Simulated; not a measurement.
# What HF and r²SCAN cost for InGeSiH3

InGeSiH3 has 6 atoms, and is taken here as neutral and with spin multiplicity 1. A run at the r²SCAN-D4/def2-SVP level (91 basis functions) took 1.8 s, on 2 threads of an Intel Xeon Platinum 8259CL (Cascade Lake). Every run below took under ten seconds.

Neighbour distances include: In–Ge 2.96 Å, In–Si 2.80 Å, Ge–Si 2.47 Å, Ge–H 1.60 Å. No bond of normal length joins InGeSiH2 and H, which come within 2.04 Å. Single points, run with an electronic-structure code. Hardware for each run: 2 threads of an Intel Xeon Platinum 8259CL (Cascade Lake).

| Method | Basis | Energy (hartree) | HOMO–LUMO gap (eV) | Wall time | Notes |
| --- | --- | --- | --- | --- | --- |
| r²SCAN-D4 | def2-SVP (91 functions) | −2558.03641 | 1.28 | 1.8 s | no search from other starts; core potential |
| HF | STO-3G (57 functions) | −8021.76675 | – | 1.1 s |  |

No cost ratio is given, since the runs differ in settings.

The r²SCAN-D4/def2-SVP run was launched with `dft run input.yaml --threads 2 --pin off --max-ram 4350MiB --events-out events.jsonl --progress --plain --runs-dir runs`.

Times are wall-clock times, each measured once on a shared host, where other jobs can slow it. The times of the program are those of a development build of December 2026. Unless noted, its times include a search for a lower state from other starts. The results hold for the settings shown, and need not be converged.
